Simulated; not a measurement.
# C4H5FO2S at 3 levels of theory: results, times and hardware

C4H5FO2S (SMILES O=COC1(F)CC1S) has 13 atoms, and is taken here as neutral and with spin multiplicity 1. A run at the CCSD(T)/def2-SVP level (141 basis functions) finished in 41 s, on 4 threads of an Arm Neoverse V1. Every run below took under a minute.

Neighbour distances include: C–S 1.79 Å, C–F 1.35 Å, C–O 1.19 to 1.40 Å, C–C 1.48 to 1.54 Å. Single points, run with an electronic-structure code. Each run used 4 threads of an Arm Neoverse V1.

| Method | Basis | Energy (hartree) | Correlation energy (hartree) | Wall time | Notes |
| --- | --- | --- | --- | --- | --- |
| MP2 | def2-TZVPP (329 functions) | −802.73741 | −1.52663 | 13 s | 12 frozen orbitals |
| CCSD(T) | def2-SVP (141 functions) | −801.88910 | −1.29511 | 41 s | 12 frozen orbitals |

No ratio is drawn from the two times, since the runs differ in settings.

Another geometry was used too. Neighbour distances include: C–S 1.80 Å, C–F 1.36 Å, C–O 1.19 to 1.39 Å, C–C 1.49 to 1.51 Å. Single point, computed with an electronic-structure code. Settings: def2-SVP (141 functions); no search from other starts. r²SCAN-D4 took 2.1 s on 4 threads of an Arm Neoverse V1. Result: energy −803.21456 hartree.

The CCSD(T)/def2-SVP run was launched with `dft run input.yaml --threads 4 --pin off --max-ram 7830MiB --events-out events.jsonl --progress --plain --runs-dir runs`.

Each time is the wall time of a single run on a shared host, where other jobs can slow it. The program was a development build of December 2026, and later builds may differ in speed. Unless noted, its times include a search for a lower state from other starts. The results hold for the settings shown, and need not be converged.
